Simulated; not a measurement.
# Timings for C5H4F3NS: r²SCAN, CCSD(T) and more

C5H4F3NS (SMILES Nc1ccc(C(F)(F)F)s1) has 14 atoms, and is taken here as neutral and with spin multiplicity 1. A run at the CCSD(T)/def2-SVP level (164 basis functions) needed 3.0 min, on 2 threads of an Arm Neoverse V1.

Neighbour distances include: C–S 1.75 Å, C–F 1.34 to 1.35 Å, C–N 1.38 Å, C–C 1.37 to 1.49 Å. Single points, run with an electronic-structure code. Hardware for each run: 2 threads of an Arm Neoverse V1.

| Method | Basis | Energy (hartree) | Correlation energy (hartree) | Wall time | Notes |
| --- | --- | --- | --- | --- | --- |
| MP2 | def2-TZVPP (377 functions) | −944.10179 | −1.90873 | 32 s | 14 frozen orbitals |
| CCSD(T) | def2-SVP (164 functions) | −942.99036 | −1.58816 | 3.0 min | 14 frozen orbitals |

No ratio is drawn from the two times, since the runs differ in settings.

Another geometry was used too. Neighbour distances include: C–S 1.74 Å, C–F 1.34 to 1.35 Å, C–N 1.37 Å, C–C 1.36 to 1.48 Å. Single point, run with an electronic-structure code. Settings: def2-SVP (164 functions); no search from other starts. r²SCAN-D4 took 5.1 s on 2 threads of an Arm Neoverse V1. Result: energy −944.59307 hartree, HOMO–LUMO gap 4.03 eV.

The CCSD(T)/def2-SVP run was launched with `dft run input.yaml --threads 2 --pin off --max-ram 5220MiB --events-out events.jsonl --progress --plain --runs-dir runs`.

Each time is the wall time of a single run on a host shared with other jobs, which makes it rough. The times of the program are those of a development build of December 2026. Unless noted, its times include a search for a lower state from other starts. The results hold for the settings shown, and need not be converged.
